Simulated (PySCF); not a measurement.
# C4H11NP at 2 levels of theory: results, times and hardware

C4H11NP (SMILES C=C[P+](C)(C)N) has 17 atoms, and is taken here with a charge of +1 and with spin multiplicity 1. A run at the B3LYP-D3(BJ)/def2-TZVP level (258 basis functions) finished in 42 s in PySCF, on 1 thread of an AMD EPYC.

Neighbour distances include: P–N 1.65 Å, C–P 1.79 Å, C–C 1.34 Å, N–H 1.02 Å. Single points, run with PySCF 2.14.0 (with in-house routines). Settings: def2-TZVP (258 functions); density fitting. Hardware for each run: 1 thread of an AMD EPYC.

| Method | Energy (hartree) | HOMO–LUMO gap (eV) | Wall time | Notes |
| --- | --- | --- | --- | --- |
| B3LYP-D3(BJ) | −555.17034 | 6.61 | 42 s | continuum solvent, methanol |
| M06 | −554.84162 | 7.25 | 1.8 min |  |

No ratio is drawn from the two times, since the runs differ in settings.

Times are wall-clock times, each measured once on a shared host, where other jobs can slow it. Results belong to these settings; their convergence is not shown here.
